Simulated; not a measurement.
Timings for GeSiPH: PBE, CCSDT(Q) and more

GeSiPH has 4 atoms, and is taken here with a charge of +1 and with spin multiplicity 2. A run at the CCSDT(Q)/cc-pVDZ level (68 basis functions) needed 4.0 min, on 1 thread of an Arm Neoverse V2. Every run below took under five minutes.

Neighbour distances: Ge–P 2.21 Å, Ge–Si 2.56 Å, Si–P 2.17 Å, Si–H 1.51 Å. Single points, computed with an electronic-structure code. Settings: cc-pVDZ (68 functions). Each run used 1 thread of an Arm Neoverse V2.

Method          Energy (hartree)  Correlation energy (hartree)  Wall time  Notes
LDA             −2702.49102       –                             4.5 s      unrestricted
PBE             −2707.45728       –                             9.0 s      unrestricted
r²SCAN          −2708.00062       –                             26 s       unrestricted
HF              −2705.26567       –                             9.5 s      unrestricted
B3LYP           −2708.14614       –                             12 s       unrestricted
PBE0            −2707.55484       –                             13 s       unrestricted
ωB97M-V         −2707.91210       –                             55 s       unrestricted
B2PLYP          −2707.39078       –                             16 s       24 frozen orbitals; unrestricted
MP2             −2705.50985       −0.26473                      2.6 s      24 frozen orbitals; restricted open-shell; no search from other starts
RPA@PBE         −2705.68280       −0.47024                      16 s       24 frozen orbitals; unrestricted
SC-NEVPT2(9,9)  −2705.50966       –                             36 s       frozen core; restricted open-shell
CCSD(T)         −2705.55830       −0.29263                      53 s       24 frozen orbitals; unrestricted
CCSDT(Q)        −2705.56451       −0.31938                      4.0 min    24 frozen orbitals; restricted open-shell

No ratio to PBE is drawn for the higher levels, because of different settings or searches for a lower state. ⟨S²⟩ of the unrestricted determinant reaches 1.51, against 0.75 for a pure spin state. The T1 diagnostic reaches 0.092, so coupled cluster is less dependable here than usual.

The CCSDT(Q) run was launched with:
    dft run in.yaml --threads 1 --pin off --events-out ev --progress --plain --max-ram 2393MiB

Each time is the wall time of a single run on a host shared with other jobs, which makes it rough. The program was a development build of December 2026, and later builds may differ in speed. Unless noted, its times include a search for a lower state from other starts. Results belong to these settings; their convergence is not shown here.
